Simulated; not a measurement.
# How long does CCSD(T) take for C4H2F4?

C4H2F4 (SMILES FC1(F)C=CC1(F)F) has 10 atoms, and is taken here as neutral and with spin multiplicity 1. A run at the CCSD(T)/def2-TZVPP level (276 basis functions) needed 9.4 min, on 4 threads of an Arm Neoverse V1.

Neighbour distances: C–F 1.34 Å, C–C 1.33 to 1.56 Å, C–H 1.08 Å. Single points, computed with an electronic-structure code. Each one ran with 4 threads of an Arm Neoverse V1.

| Method | Basis | Energy (hartree) | Correlation energy (hartree) | HOMO–LUMO gap (eV) | Dipole (D) | Wall time | Notes |
| --- | --- | --- | --- | --- | --- | --- | --- |
| LDA | def2-TZVPP (276 functions) | −549.26857 | – | 5.27 | – | 1.4 s |  |
| revPBE-D4 | def2-TZVPP (276 functions) | −553.02786 | – | 5.38 | – | 2.3 s |  |
| B97M-V | def2-TZVPP (276 functions) | −553.04241 | – | 6.18 | – | 12 s |  |
| r²SCAN-D4 | def2-TZVPP (276 functions) | −552.93230 | – | 5.92 | 3.19 | 6.0 s | also forces |
| HSE06-D4 | def2-TZVPP (276 functions) | −552.60489 | – | 7.28 | – | 4.2 s |  |
| PBE0-D4 | def2-TZVPP (276 functions) | −552.62922 | – | 8.08 | – | 3.7 s |  |
| ωB97X-V | def2-TZVPP (276 functions) | −553.00725 | – | 12.77 | – | 9.5 s |  |
| PBE-QIDH | def2-TZVPP (276 functions) | −552.54611 | – | – | – | 7.5 s | 8 frozen orbitals |
| MP2 | def2-QZVPP (516 functions) | −552.33205 | −1.74063 | – | – | 37 s | 8 frozen orbitals |
| RPA@PBE | def2-TZVPP (276 functions) | −552.90388 | −2.43206 | – | – | 8.5 s | 8 frozen orbitals |
| CCSD(T) | def2-TZVPP (276 functions) | −552.24817 | −1.68004 | – | – | 9.4 min | 8 frozen orbitals |

At the same numerical settings on the same kind of machine, PBE-QIDH/def2-TZVPP took about 5.2 times as long as LDA/def2-TZVPP, RPA@PBE/def2-TZVPP about 5.9 times and CCSD(T)/def2-TZVPP about 390 times. No ratio to LDA/def2-TZVPP is drawn for r²SCAN-D4/def2-TZVPP or MP2/def2-QZVPP, since the runs differ in settings.

The CCSD(T)/def2-TZVPP run was launched with `dft run in.yaml --threads 4 --pin off --events-out ev --progress --plain --max-ram 11315MiB`.

Times are wall-clock times, each measured once on a shared host, where other jobs can slow it. The program was a development build of December 2026, and later builds may differ in speed. Unless noted, its times include a search for a lower state from other starts. The results hold for the settings shown, and need not be converged.
